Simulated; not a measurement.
The cost of calculations on CHAlN

CHAlN has 4 atoms, and is taken here as neutral and with spin multiplicity 2. A run at the CCSD(T)/def2-TZVPP level (118 basis functions) finished in 16 s, on 2 threads of an Arm Neoverse V1. Every run below took under a minute.

Neighbour distances: Al–N 2.02 Å, Al–C 2.17 Å, C–N 1.25 Å, N–H 1.02 Å. Single points, run with an electronic-structure code. Settings: def2-TZVPP (118 functions); unrestricted. Each run used 2 threads of an Arm Neoverse V1.

Method     Energy (hartree)  Correlation energy (hartree)  Wall time  Notes
PBE-D4     −335.59188        –                             2.1 s
r²SCAN-D4  −335.75327        –                             4.6 s
B3LYP-D4   −335.86477        –                             2.2 s
PBE0-D4    −335.61189        –                             2.0 s
ωB97M-V    −335.79568        –                             7.0 s
CCSD(T)    −335.20689        −0.42214                      16 s       7 frozen orbitals

No ratio to PBE-D4 is drawn for the higher levels, because of different settings or searches for a lower state.

The CCSD(T) run was launched with:
    dft run in.yaml --threads 2 --pin off --events-out ev --progress --plain --max-ram 4352MiB

Times are wall-clock times, each measured once on a shared host, where other jobs can slow it. The times of the program are those of a development build of December 2026. Unless noted, its times include a search for a lower state from other starts. The results hold for the settings shown, and need not be converged.
